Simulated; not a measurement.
What HF and PBE0 cost for CH3Cl3Ti

CH3Cl3Ti has 8 atoms, and is taken here with a charge of +1 and with spin multiplicity 2. A run at the PBE0/def2-TZVPD level (250 basis functions) needed 43 s, on 2 threads of an Arm Neoverse V2. Every run below took under five minutes.

Neighbour distances: Ti–Cl 2.17 Å, Ti–C 2.01 Å, C–H 1.10 Å. Single point, run with an electronic-structure code. Settings: def2-TZVPD (250 functions); unrestricted. PBE0 took 43 s on 2 threads of an Arm Neoverse V2. Result: energy −2269.14355 hartree.

Another geometry was used too. Neighbour distances: Ti–Cl 2.20 Å, Ti–C 2.01 Å, C–H 1.09 Å. Single point with forces, run with an electronic-structure code. Settings: def2-SVP (114 functions); unrestricted. HF took 1.8 min on 1 thread of an Arm Neoverse V1. Result: energy −2265.73733 hartree.

The PBE0/def2-TZVPD run was launched with:
    dft run input.yaml --threads 2 --pin off --max-ram 5220MiB --events-out events.jsonl --progress --plain --runs-dir runs

Each time is the wall time of a single run on a host shared with other jobs, which makes it rough. The times of the program are those of a development build of December 2026. Unless noted, its times include a search for a lower state from other starts. Results belong to these settings; their convergence is not shown here.
